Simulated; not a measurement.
# The cost of calculations on CSSnZn

CSSnZn (SMILES [Zn][C]1=[Sn-][S]1) has 4 atoms, and is taken here with a charge of −1 and with spin multiplicity 2. A run at the CCSD(T)/def2-SVPD level (113 basis functions) took 2.6 min, on 2 threads of an Arm Neoverse V2. Every run below took under five minutes.

Neighbour distances: Sn–S 2.71 Å, Sn–C 2.22 Å, Zn–C 2.08 Å, C–S 1.75 Å. Single points, computed with an electronic-structure code. Settings: unrestricted; core potential. Each run used 2 threads of an Arm Neoverse V2.

| Method | Basis | Energy (hartree) | Correlation energy (hartree) | Wall time | Notes |
| --- | --- | --- | --- | --- | --- |
| PBE0 | def2-TZVPD (190 functions) | −2429.57939 | – | 28 s | also forces |
| MP2 | def2-TZVPPD (211 functions) | −2427.98675 | −1.45010 | 2.2 min | 15 frozen orbitals |
| CCSD(T) | def2-SVPD (113 functions) | −2426.87799 | −0.76369 | 2.6 min | 15 frozen orbitals |

No ratio to PBE0/def2-TZVPD is drawn for MP2/def2-TZVPPD or CCSD(T)/def2-SVPD, since the runs differ in settings. ⟨S²⟩ of the unrestricted determinant reaches 1.81, against 0.75 for a pure spin state. The T1 diagnostic reaches 0.056, so coupled cluster is less dependable here than usual.

Another geometry was used too. Neighbour distances: Sn–S 2.51 Å, Sn–C 2.17 Å, Zn–C 2.09 Å, C–S 1.83 Å. Single point, computed with an electronic-structure code. Settings: def2-SVPD (113 functions); unrestricted; no search from other starts; core potential. r²SCAN-D4 took 6.3 s on 2 threads of an Arm Neoverse V2. Result: energy −2429.59107 hartree.

The CCSD(T)/def2-SVPD run was launched with `dft run input.yaml --threads 2 --pin off --max-ram 4350MiB --events-out events.jsonl --progress --plain --runs-dir runs`.

Each time is the wall time of a single run on a host shared with other jobs, which makes it rough. The times of the program are those of a development build of December 2026. Unless noted, its times include a search for a lower state from other starts. Results belong to these settings; their convergence is not shown here.
